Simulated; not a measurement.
# SmCl6: results and run times by method

SmCl6 has 7 atoms, and is taken here with a charge of −3 and with spin multiplicity 6, which need not be its ground state. A run at the RPA@PBE/def2-TZVP level (315 basis functions) finished in 75 s, on 4 threads of an Arm Neoverse V2, building on an earlier run. Every run below took under five minutes.

Neighbour distances: Sm–Cl 2.79 to 2.80 Å. Single points, run with an electronic-structure code. Settings: def2-TZVP (315 functions); unrestricted; no search from other starts; core potential; started from an earlier run. Each one ran with 4 threads of an Arm Neoverse V2.

| Method | Energy (hartree) | Correlation energy (hartree) | Wall time | Notes |
| --- | --- | --- | --- | --- |
| PBE-D4 | −3418.51360 | – | 72 s | also forces |
| r²SCAN-D4 | −3419.46402 | – | 4.7 min | also forces |
| HF | −3413.50131 | – | 1.9 min |  |
| HSE06-D4 | −3418.62749 | – | 68 s |  |
| PBE0-D4 | −3418.67007 | – | 3.8 min |  |
| MP2 | −3415.55298 | −2.05167 | 2.9 min | 34 frozen orbitals |
| RPA@PBE | −3416.45364 | −3.16534 | 75 s | 34 frozen orbitals |

No ratio to PBE-D4 is drawn for the higher levels, because of different settings or a start from an earlier run. The highest filled level lies above zero in at least one run, where the extra charge is then held only by the finite basis.

The RPA@PBE run was launched with `dft run in.yaml --threads 4 --pin off --events-out ev --progress --plain --max-ram 6963MiB`.

Each time is the wall time of a single run on a shared host, where other jobs can slow it. The times of the program are those of a development build of December 2026. The results hold for the settings shown, and need not be converged.
